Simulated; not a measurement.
# Timings for CuCd32S32: PBEsol and HSE06

The system is a supercell of composition CuCd32S32 with a charge of +1 per cell. A run at the HSE06 level (65 atoms, 1×1×1 shifted k mesh) needed 61 s, on one NVIDIA GB300 GPU and 8 threads of an Arm Neoverse V2. Every run below took under five minutes.

Cell: 65 atoms, edges of 11.649 Å, angles of 90°, 24.32 Å³ per atom. Single point with forces, populations and analysis of states, computed with an electronic-structure code. Settings: plane waves to 420 eV with PAW; a 1×1×1 shifted k mesh; no spin polarisation; symmetry off. HSE06 took 61 s on one NVIDIA GB300 GPU and 8 threads of an Arm Neoverse V2. Result: gap 3.02 eV, largest force 0.179 eV/Å.

Starting cell: 65 atoms, edges of 11.649 Å, angles of 90°, 24.32 Å³ per atom. Its atoms' positions may differ from those above. Relaxation of the atoms, run with an electronic-structure code. Further output: populations. Settings: plane waves to 420 eV with PAW; a 1×1×1 shifted k mesh; no spin polarisation; symmetry off. PBEsol took 22 s on one NVIDIA GB300 GPU and 8 threads of an Arm Neoverse V2. Result: gap 1.84 eV.

The HSE06 run was launched with `dft run in.yaml --threads 8 --pin off --max-ram 118750MiB --runs-dir r --events-out ev --progress --plain --backend cuda --devices 0,`.

Times are wall-clock times, each measured once on a host shared with other jobs, which makes it rough. Other jobs may have used the GPU too. The times of the program are those of a development build of December 2026. Gaps lie between the cell's highest filled and lowest empty level on the k mesh. The results hold for the settings shown, and need not be converged.
